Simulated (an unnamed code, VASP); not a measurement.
# How long does HSE06 take for Si16C15H?

The system is a supercell of composition Si16C15H. A run at the HSE06 level (32 atoms, 1×1×1 shifted k mesh) finished in 26 min in VASP, with 1 MPI rank on a virtual AMD Turin.

Cell: 32 atoms, edges of 6.188, 6.188 and 10.129 Å, angles of 90°, 90° and 120°, 10.50 Å³ per atom. Single points with forces, computed with the unnamed code. Settings: spin-polarised; total moment held. Each one ran with one NVIDIA H100 GPU and 2 threads of an AMD EPYC 7R13 (Zen 3).

| Method | Basis | k mesh | Gap (eV) | Largest force (eV/Å) | Net moment (μB) | Notes |
| --- | --- | --- | --- | --- | --- | --- |
| LDA | PAW (an earlier set), 420 eV | 1×1×1 shifted | 0.40 | 0.241 | 1.00 |  |
| PBE | PAW (an earlier set), 420 eV | 2×2×2 shifted | none | 0.929 | 1.00 | started from an earlier run; also populations, field gradients and analysis of states |
| r²SCAN | PAW (an earlier set), 500 eV | 1×1×1 shifted | 1.13 | 0.192 | 1.00 |  |

No ratio to PBE is drawn for r²SCAN, since the runs differ in settings.

Another structure of this composition: 32 atoms, edges of 7.586 Å, angles of 109.5°, 10.50 Å³ per atom. Single points with forces, stress and populations, computed with VASP 6.6.1. Settings: plane waves to 520 eV with PAW (C, H, Si); spin-polarised; total moment held.

| Method | k mesh | Pressure (GPa) | Largest force (eV/Å) | Net moment (μB) | Wall time | Hardware | Notes |
| --- | --- | --- | --- | --- | --- | --- | --- |
| PBE | 1×1×1 | 1.0 | 1.188 | 1.00 | 88 s | 1 MPI rank, AMD EPYC (Zen 5) |  |
| HSE06 | 1×1×1 shifted | −3.5 | 0.199 | 1.00 | 26 min | 1 MPI rank, virtual AMD Turin | PRECFOCK = Fast; also field gradients |

No cost ratio is given, since the runs differ in hardware and settings. The time of HSE06 includes a first step with PBE, which took 3.5 min. A busy host probably lengthened the run of HSE06.

Each step of the HSE06 run was launched with `mpirun -np 1 vasp_std > vasp.out`.

Each time is the wall time of a single run on a host shared with other jobs, which makes it rough. The unnamed code was a development build of December 2026. Gaps lie between the cell's highest filled and lowest empty level on the k mesh. The 1×1×1 and 2×2×2 meshes are coarse, and a denser one would cost more. Results belong to these settings; their convergence is not shown here.
